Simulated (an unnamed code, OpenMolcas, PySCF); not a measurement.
# What PBE and CCSD(T) cost for Si2H4F2

Si2H4F2 (SMILES F[SiH](F)[SiH3]) has 8 atoms, and is taken here as neutral and with spin multiplicity 1. A run at the CCSD(T)/cc-pVDZ level (84 basis functions) took 11 s in the unnamed code, on 1 thread of an Intel Xeon 6975P-C (Granite Rapids).

Neighbour distances: Si–Si 2.34 Å, Si–F 1.59 Å, Si–H 1.48 to 1.49 Å. Single points, run with the unnamed code. Settings: cc-pVDZ (84 functions). Each one ran with 1 thread of an Intel Xeon 6975P-C (Granite Rapids).

| Method | Energy (hartree) | Correlation energy (hartree) | HOMO–LUMO gap (eV) | Wall time | Notes |
| --- | --- | --- | --- | --- | --- |
| PBE | −780.66989 | – | 6.26 | 4.2 s |  |
| revPBE | −780.97513 | – | 6.32 | 3.6 s |  |
| r²SCAN | −781.03535 | – | 6.88 | 6.3 s |  |
| HF | −779.18079 | – | 14.76 | 1.9 s |  |
| B3LYP | −781.21288 | – | 8.04 | 4.5 s |  |
| PBE0 | −780.73593 | – | 8.41 | 4.2 s |  |
| r²SCAN0 | −781.00501 | – | 8.79 | 7.5 s |  |
| B2PLYP | −780.77142 | – | – | 6.9 s | 12 frozen orbitals |
| MP2 | −779.75008 | −0.56929 | – | 2.0 s | 12 frozen orbitals |
| RPA@PBE | −780.05873 | −0.92349 | – | 6.0 s | 12 frozen orbitals |
| CCSD(T) | −779.80056 | −0.61978 | – | 11 s | 12 frozen orbitals |

On like hardware and at like settings, B2PLYP took about 1.6 times as long as PBE, MP2 about 0.48 times and RPA@PBE about 1.4 times. A ratio under one can come from fewer iterations or a quieter host. No ratio to PBE is drawn for CCSD(T), since the runs differ in settings. MP2 gives 92 % of the correlation energy of CCSD(T).

The geometry is the same as above. Single points, computed with PySCF 2.14.0.

| Method | Basis | Energy (hartree) | Correlation energy (hartree) | HOMO–LUMO gap (eV) | Dipole (D) | Hardware | Notes |
| --- | --- | --- | --- | --- | --- | --- | --- |
| SVWN5 | aug-cc-pVDZ (136 functions) | −777.58050 | – | 5.98 | 1.76 | 1 thread, Intel Xeon at 2.5 GHz (Skylake/Cascade Lake) | also forces |
| HF | def2-SVP (84 functions) | −778.83738 | – | 14.92 | 1.94 | 1 thread, Intel Xeon at 2.5 GHz (Skylake/Cascade Lake) | also forces |
| PBE0 | def2-SVP (84 functions) | −780.39920 | – | 8.45 | 1.61 | 1 thread, Intel Xeon at 2.5 GHz (Skylake/Cascade Lake) | also forces |
| G₀W₀@r2SCAN | ANO-RCC-VDZP (84 functions) | – | – | 12.38 | – | 1 thread, Arm Neoverse V1 | sfX2C |
| CCSD(T) | 3-21G (52 functions) | −775.39444 | −0.37435 | – | – | 1 thread, Intel Xeon at 2.5 GHz (Skylake/Cascade Lake) | 12 frozen orbitals |

The GW gap is that between quasiparticle levels.

The geometry is the same as above. Single points, run with OpenMolcas 26.06. Settings: cc-pVDZ (84 functions). Each one ran with 1 thread of an Intel Xeon Platinum 8259CL (Cascade Lake).

| Method | Energy (hartree) | Correlation energy (hartree) | HOMO–LUMO gap (eV) | Dipole (D) | Notes |
| --- | --- | --- | --- | --- | --- |
| PBE | −780.66989 | – | 6.26 | 1.46 | also forces |
| r²SCAN | −781.03538 | – | 6.88 | 1.57 | also forces |
| HF | −779.18079 | – | 14.76 | 2.03 | also forces |
| B3LYP | −781.21288 | – | 8.04 | 1.64 | also forces |
| B2PLYP | −780.77142 | – | – | – | 12 frozen orbitals |
| MP2 | −779.75008 | −0.56929 | – | – | 12 frozen orbitals |
| CCSD(T) | −779.80056 | −0.61978 | – | – | 12 frozen orbitals |

MP2 gives 92 % of the correlation energy of CCSD(T).

Neighbour distances at the start: Si–Si 2.34 Å, Si–F 1.60 to 1.61 Å, Si–H 1.47 to 1.49 Å. Geometry optimisation, run with the unnamed code. Settings: def2-TZVP (160 functions). PBE0-D4 took 6.5 s on one NVIDIA H100 GPU and 4 threads of an AMD EPYC 7R13 (Zen 3). Result: energy −780.87206 hartree, dipole 1.66 D.

The CCSD(T)/cc-pVDZ (unnamed code) run was launched with `dft run in.yaml --threads 1 --pin off --max-ram 3480MiB --events-out events.jsonl --progress --plain --runs-dir runs`.

Times are wall-clock times, each measured once on a shared host, where other jobs can slow it. Other jobs may have used the GPU too. The times of the unnamed code are those of a development build of December 2026. Unless noted, its times include a search for a lower state from other starts. Results belong to these settings; their convergence is not shown here.
